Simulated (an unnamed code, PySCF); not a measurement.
# What BLYP and CCSD(T) cost for CH3F2OSb

CH3F2OSb (SMILES C[O][Sb]([F])[F]) has 8 atoms, and is taken here as neutral and with spin multiplicity 1. A run at the CCSD(T)/def2-TZVPP level (216 basis functions) needed 65 s in the unnamed code, on 4 threads of an AMD EPYC 9R45 (Zen 5).

Neighbour distances: Sb–F 1.90 Å, Sb–O 1.92 Å, C–O 1.42 Å, C–H 1.09 Å. Single points, run with the unnamed code. Settings: core potential. Each run used 4 threads of an AMD EPYC 9R45 (Zen 5).

| Method | Basis | Energy (hartree) | Correlation energy (hartree) | HOMO–LUMO gap (eV) | Dipole (D) | Wall time | Notes |
| --- | --- | --- | --- | --- | --- | --- | --- |
| BLYP-D4 | def2-TZVPP (216 functions) | −555.22537 | – | 4.99 | – | 0.90 s |  |
| revPBE-D4 | def2-TZVPP (216 functions) | −555.25682 | – | 5.07 | – | 0.86 s |  |
| B97M-V | def2-TZVPP (216 functions) | −555.20615 | – | 5.62 | – | 3.1 s |  |
| r²SCAN-D4 | def2-TZVPP (216 functions) | −555.25342 | – | 5.59 | 1.96 | 1.9 s | also forces |
| CAM-B3LYP-D4 | def2-TZVPP (216 functions) | −555.20688 | – | 9.77 | – | 1.5 s |  |
| HSE06-D4 | def2-TZVPP (216 functions) | −554.97083 | – | 6.60 | – | 1.4 s |  |
| PBE0-D4 | def2-TZVPP (216 functions) | −554.98661 | – | 7.38 | – | 1.3 s |  |
| B2PLYP | def2-TZVPP (216 functions) | −554.90296 | – | – | – | 2.3 s | 8 frozen orbitals |
| MP2 | def2-QZVPP (400 functions) | −554.42849 | −1.57829 | – | – | 6.0 s | 8 frozen orbitals |
| RPA@PBE | def2-TZVPP (216 functions) | −554.61232 | −1.86359 | – | – | 2.3 s | 8 frozen orbitals |
| CCSD(T) | def2-TZVPP (216 functions) | −554.12622 | −1.29751 | – | – | 65 s | 8 frozen orbitals |

With matching settings and hardware, B2PLYP/def2-TZVPP took about 0.75 times as long as B97M-V/def2-TZVPP, RPA@PBE/def2-TZVPP about 0.74 times and CCSD(T)/def2-TZVPP about 21 times. A ratio under one can come from fewer iterations or a quieter host. No ratio to B97M-V/def2-TZVPP is drawn for MP2/def2-QZVPP, since the runs differ in settings.

The geometry is the same as above. Single points with forces, computed with PySCF 2.14.0. Each one ran with 1 thread of an Intel Xeon Platinum 8488C (Sapphire Rapids).

| Method | Basis | Energy (hartree) | Correlation energy (hartree) | HOMO–LUMO gap (eV) | Dipole (D) | Notes |
| --- | --- | --- | --- | --- | --- | --- |
| BLYP | STO-3G (50 functions) | −6563.57075 | – | 5.58 | 0.53 |  |
| TPSS | def2-SVP (97 functions) | −554.81465 | – | 5.33 | 1.71 | core potential |
| HF | def2-SVP (97 functions) | −552.40306 | – | 14.03 | 2.30 | core potential |
| PBE0 | def2-SVP (97 functions) | −554.56111 | – | 7.51 | 1.93 | core potential |
| MP2 | 3-21G (73 functions) | −6597.88610 | −0.49423 | – | – | 22 frozen orbitals |

The CCSD(T)/def2-TZVPP run was launched with `dft run in.yaml --threads 4 --pin off --events-out ev --progress --plain --max-ram 10444MiB`.

Times are wall-clock times, each measured once on a host shared with other jobs, which makes it rough. The unnamed code was a development build of December 2026, and later builds may differ in speed. Unless noted, its times include a search for a lower state from other starts. The results hold for the settings shown, and need not be converged.
